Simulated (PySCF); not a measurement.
The cost of calculations on C7F5N

C7F5N (SMILES [C-]#[N+]c1c(F)c(F)c(F)c(F)c1F) has 13 atoms, and is taken here as neutral and with spin multiplicity 1. An NMR calculation at the PBE0/pcSseg-1 level (221 basis functions) took 21 s in PySCF, on 2 threads of an Intel Xeon Platinum 8559C (Emerald Rapids).

Neighbour distances: C–F 1.31 to 1.32 Å, C–N 1.18 to 1.36 Å, C–C 1.39 to 1.40 Å. NMR calculations, computed with PySCF 2.14.0 (with in-house routines). Settings: density fitting. Each run used 2 threads of an Intel Xeon Platinum 8559C (Emerald Rapids).

Method  Basis                     Mean C shielding (ppm)  HOMO–LUMO gap (eV)  Wall time  Notes
PBE     pcSseg-2 (468 functions)  26.0                    4.07                78 s
PBE0    pcSseg-1 (221 functions)  33.2                    6.09                21 s       also field gradients

No cost ratio is given, since the runs differ in settings.

Each time is the wall time of a single run on a host shared with other jobs, which makes it rough. The results hold for the settings shown, and need not be converged.
